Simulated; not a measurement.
# How long does CCSD(T) take for C5H6N2S?

C5H6N2S (SMILES C=Cc1ccnn1S) has 14 atoms, and is taken here as neutral and with spin multiplicity 1. A run at the CCSD(T)/def2-SVP level (146 basis functions) finished in 61 s, on 2 threads of an Arm Neoverse V2.

Neighbour distances include: N–S 1.72 Å, N–N 1.35 Å, C–N 1.33 to 1.39 Å, C–C 1.34 to 1.46 Å. Single points, run with an electronic-structure code. Hardware for each run: 2 threads of an Arm Neoverse V2.
- MP2 (def2-TZVPP, 343 functions; 12 frozen orbitals): 17 s; energy −700.68253 hartree, correlation energy −1.37496 hartree
- CCSD(T) (def2-SVP, 146 functions; 12 frozen orbitals): 61 s; energy −700.04622 hartree, correlation energy −1.21499 hartree

No ratio is drawn from the two times, since the runs differ in settings.

Another geometry was used too. Neighbour distances include: N–S 1.71 Å, N–N 1.33 Å, C–N 1.32 to 1.36 Å, C–C 1.33 to 1.44 Å. Single point, computed with an electronic-structure code. Settings: def2-SVP (146 functions); no search from other starts. r²SCAN-D4 took 3.3 s on 2 threads of an Arm Neoverse V2. Result: energy −701.22208 hartree, HOMO–LUMO gap 3.99 eV.

The CCSD(T)/def2-SVP run was launched with `dft run input.yaml --threads 2 --pin off --max-ram 5220MiB --events-out events.jsonl --progress --plain --runs-dir runs`.

Times are wall-clock times, each measured once on a host shared with other jobs, which makes it rough. The program was a development build of December 2026, and later builds may differ in speed. Unless noted, its times include a search for a lower state from other starts. Results belong to these settings; their convergence is not shown here.
